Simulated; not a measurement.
# How long does r²SCAN take for SiNH2O?

SiNH2O has 5 atoms, and is taken here with a charge of +1 and with spin multiplicity 3, which need not be its ground state. A run at the r²SCAN-D4/def2-SVP level (56 basis functions) took 2.3 s, on 1 thread of an AMD EPYC 7R43 (Zen 3).

Neighbour distances: Si–N 1.60 Å, O–H 0.97 Å. No bond of normal length joins SiN and H2O, which come within 2.02 Å. Single points, run with an electronic-structure code. Settings: unrestricted. Hardware for each run: 1 thread of an AMD EPYC 7R43 (Zen 3).
- r²SCAN-D4 (def2-SVP, 56 functions; no search from other starts): 2.3 s; energy −419.91724 hartree
- HF (STO-3G, 21 functions): 0.66 s; energy −414.00977 hartree

No ratio is drawn from the two times, since the runs differ in settings. ⟨S²⟩ of the unrestricted determinant reaches 2.35, against 2.00 for a pure spin state.

The r²SCAN-D4/def2-SVP run was launched with `dft run input.yaml --threads 1 --pin off --max-ram 2610MiB --events-out events.jsonl --progress --plain --runs-dir runs`.

Times are wall-clock times, each measured once on a shared host, where other jobs can slow it. The program was a development build of December 2026, and later builds may differ in speed. Unless noted, its times include a search for a lower state from other starts. The results hold for the settings shown, and need not be converged.
